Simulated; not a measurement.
# Al2SiH: results and run times by method

Al2SiH has 4 atoms, and is taken here as neutral and with spin multiplicity 2. A run at the CCSDT(Q)/cc-pVTZ level (116 basis functions) finished in 46 s, on one NVIDIA H100 GPU and 2 threads of an AMD EPYC 7R13 (Zen 3).

Neighbour distances: Al–Si 2.29 to 2.31 Å, Al–Al 2.72 Å, Al–H 1.59 Å. Single points, run with an electronic-structure code. Settings: cc-pVTZ (116 functions); unrestricted.

| Method | Energy (hartree) | Correlation energy (hartree) | Wall time | Hardware | Notes |
| --- | --- | --- | --- | --- | --- |
| PBE | −774.49076 | – | 5.5 s | 1 × NVIDIA H100 + 2 threads, AMD EPYC 7R13 (Zen 3) |  |
| r²SCAN | −774.82588 | – | 10 s | 1 × NVIDIA H100 + 2 threads, AMD EPYC 7R13 (Zen 3) |  |
| HF | −773.29645 | – | 23 s | 1 thread, AMD EPYC 7R13 (Zen 3) |  |
| B3LYP | −774.95943 | – | 2.6 s | 1 × NVIDIA H100 + 2 threads, AMD EPYC 7R13 (Zen 3) |  |
| PBE0 | −774.55712 | – | 3.9 s | 1 × NVIDIA H100 + 2 threads, AMD EPYC 7R13 (Zen 3) |  |
| ωB97M-V | −774.84546 | – | 4.1 s | 1 × NVIDIA H100 + 2 threads, AMD EPYC 7R13 (Zen 3) |  |
| B2PLYP | −774.54837 | – | 6.0 s | 1 × NVIDIA H100 + 2 threads, AMD EPYC 7R13 (Zen 3) | 15 frozen orbitals |
| RPA@PBE | −773.72732 | −0.46169 | 6.5 s | 1 × NVIDIA H100 + 2 threads, AMD EPYC 7R13 (Zen 3) | 15 frozen orbitals |
| CCSD(T) | −773.58256 | −0.28608 | 38 s | 1 × NVIDIA H100 + 2 threads, AMD EPYC 7R13 (Zen 3) | 15 frozen orbitals |
| CCSDT(Q) | −773.58646 | −0.28998 | 46 s | 1 × NVIDIA H100 + 2 threads, AMD EPYC 7R13 (Zen 3) | 15 frozen orbitals |

No ratio to PBE is drawn for the higher levels, because of searches for a lower state. ⟨S²⟩ of the unrestricted determinant reaches 0.94, against 0.75 for a pure spin state. CCSDT(Q) lies 3.90 millihartree below CCSD(T). The T1 diagnostic reaches 0.053, so coupled cluster is less dependable here than usual.

The CCSDT(Q) run was launched with `dft run in.yaml --threads 2 --pin off --events-out ev --progress --plain --max-ram 24576MiB --backend cuda --devices 0, --max-vram 18GiB`.

Times are wall-clock times, each measured once on a host shared with other jobs, which makes it rough. Other jobs may have used the GPU too. The program was a development build of December 2026, and later builds may differ in speed. Unless noted, its times include a search for a lower state from other starts. Results belong to these settings; their convergence is not shown here.
